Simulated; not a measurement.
# The cost of calculations on CH3FGa

CH3FGa has 6 atoms, and is taken here with a charge of −1 and with spin multiplicity 1. A run at the r²SCAN-D4/def2-SVPD level (105 basis functions) needed 2.3 s, on 1 thread of an Intel Xeon Platinum 8259CL (Cascade Lake). Every run below took under ten seconds.

Neighbour distances: Ga–F 1.97 Å, C–H 1.11 Å. No bond of normal length joins CH3 and GaF, which come within 2.48 Å. Single points, run with an electronic-structure code. Each one ran with 1 thread of an Intel Xeon Platinum 8259CL (Cascade Lake).

| Method | Basis | Energy (hartree) | HOMO–LUMO gap (eV) | Wall time | Notes |
| --- | --- | --- | --- | --- | --- |
| r²SCAN-D4 | def2-SVPD (105 functions) | −2064.21012 | 1.98 | 2.3 s | no search from other starts |
| HF | STO-3G (31 functions) | −2037.75215 | – | 0.93 s |  |

No ratio is drawn from the two times, since the runs differ in settings. The highest filled level lies above zero in at least one run, where the extra charge is then held only by the finite basis.

The r²SCAN-D4/def2-SVPD run was launched with `dft run input.yaml --threads 1 --pin off --max-ram 2610MiB --events-out events.jsonl --progress --plain --runs-dir runs`.

Each time is the wall time of a single run on a host shared with other jobs, which makes it rough. The program was a development build of December 2026, and later builds may differ in speed. Unless noted, its times include a search for a lower state from other starts. Results belong to these settings; their convergence is not shown here.
